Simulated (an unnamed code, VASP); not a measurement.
# The cost of calculations on In3Ga13P16

The system is a periodic cell of composition In3Ga13P16. A run at the HSE06 level (64 atoms, 1×1×1 k mesh) finished in 38 s in the unnamed code, on one NVIDIA H100 GPU and 4 threads of an AMD EPYC 7R13 (Zen 3).

Cell: 64 atoms, space group P1, edges of 11.041 Å, angles of 90°, 21.03 Å³ per atom. Single point with forces, populations and analysis of states, computed with the unnamed code. Settings: plane waves to 420 eV with PAW; a 1×1×1 k mesh; no spin polarisation. HSE06 took 38 s on one NVIDIA H100 GPU and 4 threads of an AMD EPYC 7R13 (Zen 3). Result: gap 2.25 eV, largest force 0.134 eV/Å.

The cell is the same as above. Single point with forces and stress, run with VASP 6.6.1. Settings: plane waves to 500 eV with PAW (Ga_d, In_d, P); a 1×1×1 shifted k mesh; no spin polarisation; symmetry off; PBEsol with 1 MPI rank on an Intel Xeon Platinum 8259CL (Cascade Lake). Result: gap 1.79 eV, pressure −0.1 GPa, largest force 0.025 eV/Å.

The HSE06 run was launched with `dft run in.yaml --threads 4 --pin off --max-ram 42750MiB --runs-dir r --events-out ev --progress --plain --backend cuda --devices 0, --max-vram 37GiB`.

Times are wall-clock times, each measured once on a shared host, where other jobs can slow it. Other jobs may have used the GPU too. The unnamed code was a development build of December 2026, and later builds may differ in speed. Gaps are read on the k mesh, which can miss the band edges. Results belong to these settings; their convergence is not shown here.
